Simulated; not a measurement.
C4H9B2N at 3 levels of theory: results, times and hardware

C4H9B2N (SMILES BNBCC#CC) has 16 atoms, and is taken here as neutral and with spin multiplicity 1. A run at the CCSD(T)/def2-SVP level (143 basis functions) took 26 s, on 4 threads of an Arm Neoverse V1.

Neighbour distances include: C–C 1.22 to 1.46 Å, B–N 1.42 Å, B–C 1.58 Å, N–H 1.02 Å. Single points, computed with an electronic-structure code. Each one ran with 4 threads of an Arm Neoverse V1.

Method   Basis                       Energy (hartree)  Correlation energy (hartree)  Wall time  Notes
MP2      def2-TZVPP (343 functions)  −261.69742        −1.05221                      8.1 s      7 frozen orbitals
CCSD(T)  def2-SVP (143 functions)    −261.32397        −0.96402                      26 s       7 frozen orbitals

No cost ratio is given, since the runs differ in settings.

Another geometry was used too. Neighbour distances include: C–C 1.20 to 1.46 Å, B–N 1.41 Å, B–C 1.59 Å, N–H 1.01 Å. Single point, computed with an electronic-structure code. Settings: def2-SVP (143 functions); no search from other starts. r²SCAN-D4 took 1.8 s on 4 threads of an Arm Neoverse V1. Result: energy −261.92854 hartree.

The CCSD(T)/def2-SVP run was launched with:
    dft run input.yaml --threads 4 --pin off --max-ram 7830MiB --events-out events.jsonl --progress --plain --runs-dir runs

Each time is the wall time of a single run on a host shared with other jobs, which makes it rough. The program was a development build of December 2026, and later builds may differ in speed. Unless noted, its times include a search for a lower state from other starts. The results hold for the settings shown, and need not be converged.
